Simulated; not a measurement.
# What PBE and r²SCAN cost for La2Zn17

The system is a crystal of composition La2Zn17. A relaxation of cell and atoms at the r²SCAN level (19 atoms, 6×6×6 k mesh) needed 7.8 min, on 4 threads of an Arm Neoverse N1. Every run below took under ten minutes.

Starting cell: 19 atoms, space group R-3m, edges of 6.813 Å, angles of 83°, 16.30 Å³ per atom. Relaxation of cell and atoms, computed with an electronic-structure code. Settings: plane waves to 500 eV with PAW; a 6×6×6 k mesh; no spin polarisation. r²SCAN took 7.8 min on 4 threads of an Arm Neoverse N1. Result: relaxed volume 16.27 Å³/atom, no gap.

The cell is the same as at the start above. Single point with forces and stress, run with an electronic-structure code. Settings: plane waves to 420 eV with PAW; a 3×3×3 k mesh; no spin polarisation. PBE took 9.6 s on 4 threads of an Arm Neoverse N1. Result: no gap, pressure 2.9 GPa, largest force 0.178 eV/Å.

The r²SCAN run was launched with `dft run input.yaml --threads 4 --pin off --max-ram 8192MiB --backend cpu --events-out ev --progress --plain --runs-dir out`.

Each time is the wall time of a single run on a host shared with other jobs, which makes it rough. The program was a development build of December 2026, and later builds may differ in speed. The results hold for the settings shown, and need not be converged.
